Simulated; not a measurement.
# C2H3Al at 7 levels of theory: results, times and hardware

C2H3Al (SMILES C#C.[AlH]) has 6 atoms, and is taken here as neutral and with spin multiplicity 1. A run at the RPA@PBE/cc-pVTZ level (136 basis functions) needed 3.3 s, on 1 thread of an Intel Xeon at 2.7 GHz. Every run below took under ten seconds.

Neighbour distances: C–C 1.20 Å, Al–H 1.61 Å, C–H 1.06 Å. No bond of normal length joins AlH and C2H2, which come within 2.79 Å. Single points, run with an electronic-structure code. Settings: cc-pVTZ (136 functions). Hardware for each run: 1 thread of an Intel Xeon at 2.7 GHz.

| Method | Energy (hartree) | Correlation energy (hartree) | Wall time | Notes |
| --- | --- | --- | --- | --- |
| SVWN5 | −318.53674 | – | 1.4 s |  |
| B97M-V | −320.28274 | – | 5.1 s |  |
| r²SCAN-D3(BJ) | −320.24911 | – | 2.3 s |  |
| B3LYP | −320.36761 | – | 1.9 s |  |
| PBE0-D3(BJ) | −320.11815 | – | 2.2 s |  |
| revPBE0-D3(BJ)-ATM | −320.25506 | – | 2.5 s |  |
| RPA@PBE | −319.93937 | −0.65713 | 3.3 s | 7 frozen orbitals |

With matching settings and hardware, PBE0-D3(BJ) took about 0.43 times as long as B97M-V, and RPA@PBE about 0.64 times. A ratio under one can come from fewer iterations or a quieter host.

The RPA@PBE run was launched with `dft run input.yaml --threads 1 --pin off --max-ram 2610MiB --events-out events.jsonl --progress --plain --runs-dir runs`.

Each time is the wall time of a single run on a host shared with other jobs, which makes it rough. The program was a development build of December 2026, and later builds may differ in speed. Unless noted, its times include a search for a lower state from other starts. Results belong to these settings; their convergence is not shown here.
